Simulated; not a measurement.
# SeBr2: results and run times by method

SeBr2 has 3 atoms, and is taken here as neutral and with spin multiplicity 3, which need not be its ground state. A run at the PBE0-D4/def2-TZVP level (144 basis functions) took 18 s, on 4 threads of an Intel Xeon at 2.5 GHz.

Neighbour distances: Se–Br 2.33 Å. Single points, run with an electronic-structure code. Settings: def2-TZVP (144 functions); unrestricted; no search from other starts. Each run used 4 threads of an Intel Xeon at 2.5 GHz.
- PBE-D4 (started from an earlier run): 11 s; energy −7548.70942 hartree
- r²SCAN-D4 (started from an earlier run): 15 s; energy −7549.78878 hartree
- PBE0-D4: 18 s; energy −7548.94910 hartree

No ratio to PBE-D4 is drawn for r²SCAN-D4 or PBE0-D4, because of different settings or a start from an earlier run.

The PBE0-D4 run was launched with `dft run in.yaml --threads 4 --pin off --events-out ev --progress --plain --max-ram 3916MiB`.

Each time is the wall time of a single run on a host shared with other jobs, which makes it rough. The program was a development build of December 2026, and later builds may differ in speed. The results hold for the settings shown, and need not be converged.
